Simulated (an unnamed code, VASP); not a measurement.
# What PBE and r²SCAN cost for RuC

The system is a crystal of composition RuC. A relaxation of cell and atoms at the r²SCAN level (2 atoms, 8×8×8 k mesh) finished in 2.0 min in VASP, with 1 MPI rank on an AMD EPYC 7R13 (Zen 3).

Starting cell: 2 atoms, space group Fm-3m, edges of 2.940 Å, angles of 60°, 8.98 Å³ per atom. Relaxation of cell and atoms, run with VASP 6.6.1. Settings: plane waves to 600 eV with PAW (C, Ru_pv); an 8×8×8 k mesh; no spin polarisation. r²SCAN took 2.0 min with 1 MPI rank on an AMD EPYC 7R13 (Zen 3). Result: relaxed volume 9.92 Å³/atom, no gap.

The time of r²SCAN includes a first step with PBE, which took 5.7 s. A busy host probably lengthened the run of r²SCAN.

Starting cell: 2 atoms, space group Fm-3m, edges of 2.943 Å, angles of 60°, 9.01 Å³ per atom. Relaxation of cell and atoms, run with the unnamed code. Settings: plane waves to 420 eV with PAW; an 8×8×8 k mesh; no spin polarisation; PBE. Result: relaxed volume 9.97 Å³/atom, no gap.

Each step of the r²SCAN run was launched with `mpirun -np 1 vasp_std > vasp.out`.

Each time is the wall time of a single run on a shared host, where other jobs can slow it. The unnamed code was a development build of December 2026. The results hold for the settings shown, and need not be converged.
